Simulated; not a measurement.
# The cost of calculations on Ir2O5

Ir2O5 has 7 atoms, and is taken here with a charge of −1 and with spin multiplicity 2. A run at the RPA@PBE/def2-TZVPD level (286 basis functions) finished in 27 s, on 4 threads of an Arm Neoverse V1, building on an earlier run. Every run below took under five minutes.

Neighbour distances: Ir–Ir 2.51 Å, Ir–O 1.75 to 1.90 Å. Single points, computed with an electronic-structure code. Settings: def2-TZVPD (286 functions); unrestricted; no search from other starts; core potential; started from an earlier run. Each one ran with 4 threads of an Arm Neoverse V1.

| Method | Energy (hartree) | Correlation energy (hartree) | Wall time | Notes |
| --- | --- | --- | --- | --- |
| LDA | −582.24048 | – | 4.7 s |  |
| PBE-D4 | −584.87864 | – | 11 s | also forces |
| r²SCAN-D4 | −585.03633 | – | 23 s |  |
| LC-ωPBE | −584.79811 | – | 32 s |  |
| PBE0-D4 | −584.62978 | – | 72 s |  |
| r²SCANh-D4 | −584.91451 | – | 92 s |  |
| MP2 | −583.44057 | −2.19971 | 54 s | 5 frozen orbitals |
| RPA@PBE | −584.25404 | −3.25979 | 27 s | 5 frozen orbitals |

No ratio to PBE-D4 is drawn for the higher levels, since the runs differ in settings. ⟨S²⟩ of the unrestricted determinant reaches 2.38, against 0.75 for a pure spin state.

The RPA@PBE run was launched with `dft run in.yaml --threads 4 --pin off --events-out ev --progress --plain --max-ram 4787MiB`.

Times are wall-clock times, each measured once on a host shared with other jobs, which makes it rough. The program was a development build of December 2026, and later builds may differ in speed. The results hold for the settings shown, and need not be converged.
